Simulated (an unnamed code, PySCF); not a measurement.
# Timings for C3H12GeSi: CCSD(T) and more

C3H12GeSi (SMILES CC(C)[SiH2][GeH3]) has 17 atoms, and is taken here as neutral and with spin multiplicity 1. A run at the CCSD(T)/def2-SVP level (152 basis functions) finished in 31 s in the unnamed code, on 4 threads of an Arm Neoverse V1.

Neighbour distances include: Ge–Si 2.34 Å, Si–C 1.91 Å, C–C 1.52 Å, Ge–H 1.50 Å. TDDFT calculations with polarisability, computed with PySCF 2.14.0 (with in-house routines). Settings: density fitting.
- KT3 (def2-SVP, 152 functions; 6 singlets and 5 triplets; Tamm–Dancoff): lowest singlet excitation 6.91 eV, HOMO–LUMO gap 6.55 eV
- PBE0 (def2-SVPD, 218 functions; 6 singlets and 2 triplets): lowest singlet excitation 7.11 eV, HOMO–LUMO gap 8.18 eV

Another geometry was used too. Neighbour distances include: Ge–Si 2.39 Å, Si–C 1.90 Å, C–C 1.53 Å, Ge–H 1.54 Å. Single points, run with the unnamed code. Hardware for each run: 4 threads of an Arm Neoverse V1.
- MP2 (def2-TZVPP, 351 functions; 17 frozen orbitals): 9.9 s; energy −2485.87273 hartree, correlation energy −0.93067 hartree
- CCSD(T) (def2-SVP, 152 functions; 17 frozen orbitals): 31 s; energy −2485.32660 hartree, correlation energy −0.87811 hartree

No cost ratio is given, since the runs differ in settings.

Another geometry was used too. Neighbour distances include: Ge–Si 2.34 Å, Si–C 1.91 Å, C–C 1.52 to 1.53 Å, Ge–H 1.50 Å. Single point, run with the unnamed code. Settings: def2-SVP (152 functions); no search from other starts. r²SCAN-D4 took 2.2 s on 4 threads of an Arm Neoverse V1. Result: energy −2487.48128 hartree.

The CCSD(T)/def2-SVP run was launched with `dft run input.yaml --threads 4 --pin off --max-ram 7830MiB --events-out events.jsonl --progress --plain --runs-dir runs`.

Each time is the wall time of a single run on a shared host, where other jobs can slow it. The unnamed code was a development build of December 2026, and later builds may differ in speed. Unless noted, its times include a search for a lower state from other starts. Results belong to these settings; their convergence is not shown here.
